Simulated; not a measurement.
The cost of calculations on BGeNH6

BGeNH6 (SMILES [BH3-][GeH+][NH2]) has 9 atoms, and is taken here as neutral and with spin multiplicity 1. A run at the r²SCAN-D4/def2-SVP level (90 basis functions) finished in 0.72 s, on 2 threads of an Intel Xeon 6975P-C (Granite Rapids). Every run below took under ten seconds.

Neighbour distances include: Ge–N 1.80 Å, B–Ge 2.13 Å, Ge–H 1.62 Å, N–H 1.01 Å. Single points, computed with an electronic-structure code. Each one ran with 2 threads of an Intel Xeon 6975P-C (Granite Rapids).

Method     Basis                    Energy (hartree)  Wall time  Notes
r²SCAN-D4  def2-SVP (90 functions)  −2159.80515       0.72 s     no search from other starts
HF         STO-3G (34 functions)    −2133.32072       0.12 s

No cost ratio is given, since the runs differ in settings.

The r²SCAN-D4/def2-SVP run was launched with:
    dft run input.yaml --threads 2 --pin off --max-ram 4350MiB --events-out events.jsonl --progress --plain --runs-dir runs

Each time is the wall time of a single run on a shared host, where other jobs can slow it. The program was a development build of December 2026, and later builds may differ in speed. Unless noted, its times include a search for a lower state from other starts. The results hold for the settings shown, and need not be converged.
